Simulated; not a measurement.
# Timings for GeSiHCl: HF and r²SCAN

GeSiHCl (SMILES [SiH]#[Ge][Cl]) has 4 atoms, and is taken here as neutral and with spin multiplicity 1. A run at the r²SCAN-D4/def2-SVP level (73 basis functions) finished in 1.6 s, on 1 thread of an Intel Xeon Platinum 8259CL (Cascade Lake).

Neighbour distances: Ge–Cl 2.23 Å, Ge–Si 2.26 Å, Si–H 1.48 Å. Single points, run with an electronic-structure code. Each run used 1 thread of an Intel Xeon Platinum 8259CL (Cascade Lake).
- r²SCAN-D4 (def2-SVP, 73 functions; no search from other starts): 1.6 s; energy −2826.67748 hartree, HOMO–LUMO gap 0.74 eV
- HF (STO-3G, 37 functions): 0.38 s; energy −2792.40010 hartree

No cost ratio is given, since the runs differ in settings.

The r²SCAN-D4/def2-SVP run was launched with `dft run input.yaml --threads 1 --pin off --max-ram 2610MiB --events-out events.jsonl --progress --plain --runs-dir runs`.

Each time is the wall time of a single run on a shared host, where other jobs can slow it. The program was a development build of December 2026, and later builds may differ in speed. Unless noted, its times include a search for a lower state from other starts. The results hold for the settings shown, and need not be converged.
